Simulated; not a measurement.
The cost of calculations on C4H6ClF

C4H6ClF (SMILES CC(F)=C(C)Cl) has 12 atoms, and is taken here as neutral and with spin multiplicity 1. A run at the CCSD(T)/def2-TZVPP level (281 basis functions) needed 6.3 min, on 4 threads of an Arm Neoverse V1. Every run below took under ten minutes.

Neighbour distances: C–Cl 1.73 Å, C–F 1.35 Å, C–C 1.33 to 1.49 Å, C–H 1.09 Å. Single points, run with an electronic-structure code. Each one ran with 4 threads of an Arm Neoverse V1.

Method     Basis                       Energy (hartree)  Correlation energy (hartree)  HOMO–LUMO gap (eV)  Dipole (D)  Wall time  Notes
PBE-D4     def2-TZVPP (281 functions)  −715.69856        –                             5.00                0.35        3.2 s      also forces
r²SCAN-D4  def2-TZVPP (281 functions)  −716.01770        –                             5.42                0.39        6.5 s      also forces
PBE0-D4    def2-TZVPP (281 functions)  −715.75299        –                             7.19                –           3.7 s
ωB97M-V    def2-TZVPP (281 functions)  −716.05803        –                             11.49               0.37        14 s       also forces
ωB97X-V    def2-TZVPP (281 functions)  −716.03586        –                             11.71               –           9.5 s
B2PLYP     def2-TZVPP (281 functions)  −715.85234        –                             –                   –           7.5 s      10 frozen orbitals
MP2        def2-QZVPP (535 functions)  −715.21243        −1.19089                      –                   –           34 s       10 frozen orbitals
CCSD(T)    def2-TZVPP (281 functions)  −715.19661        −1.19906                      –                   –           6.3 min    10 frozen orbitals

With matching settings and hardware, r²SCAN-D4/def2-TZVPP took about 2.1 times as long as PBE-D4/def2-TZVPP, and ωB97M-V/def2-TZVPP about 4.3 times. No ratio to PBE-D4/def2-TZVPP is drawn for the other higher levels, since the runs differ in settings.

The CCSD(T)/def2-TZVPP run was launched with:
    dft run in.yaml --threads 4 --pin off --events-out ev --progress --plain --max-ram 10444MiB

Each time is the wall time of a single run on a host shared with other jobs, which makes it rough. The times of the program are those of a development build of December 2026. Unless noted, its times include a search for a lower state from other starts. Results belong to these settings; their convergence is not shown here.
